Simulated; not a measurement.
# C2H7NO: results and run times by method

C2H7NO (SMILES CNCO) has 11 atoms, and is taken here as neutral and with spin multiplicity 3, which need not be its ground state. A run at the B3LYP5/x2c-TZVPPall level (222 basis functions) needed 17 s, on 2 threads of an Arm Neoverse V1. Every run below took under a minute.

Neighbour distances include: C–O 1.40 Å, C–N 1.44 to 1.45 Å, O–H 0.96 Å, N–H 1.01 Å. Single points, run with an electronic-structure code. Each run used 2 threads of an Arm Neoverse V1.

| Method | Basis | Energy (hartree) | Dipole (D) | Wall time | Notes |
| --- | --- | --- | --- | --- | --- |
| B3LYP5 | x2c-TZVPPall (222 functions) | −210.23863 | – | 17 s | restricted open-shell |
| ωB97 | def2-TZVP (166 functions) | −210.17607 | 4.88 | 37 s | unrestricted; density fitting; also forces |

No ratio is drawn from the two times, since the runs differ in settings.

The B3LYP5/x2c-TZVPPall run was launched with `dft run in.yaml --threads 2 --pin off --events-out ev --progress --plain --max-ram 4352MiB`.

Each time is the wall time of a single run on a shared host, where other jobs can slow it. The times of the program are those of a development build of December 2026. Unless noted, its times include a search for a lower state from other starts. The results hold for the settings shown, and need not be converged.
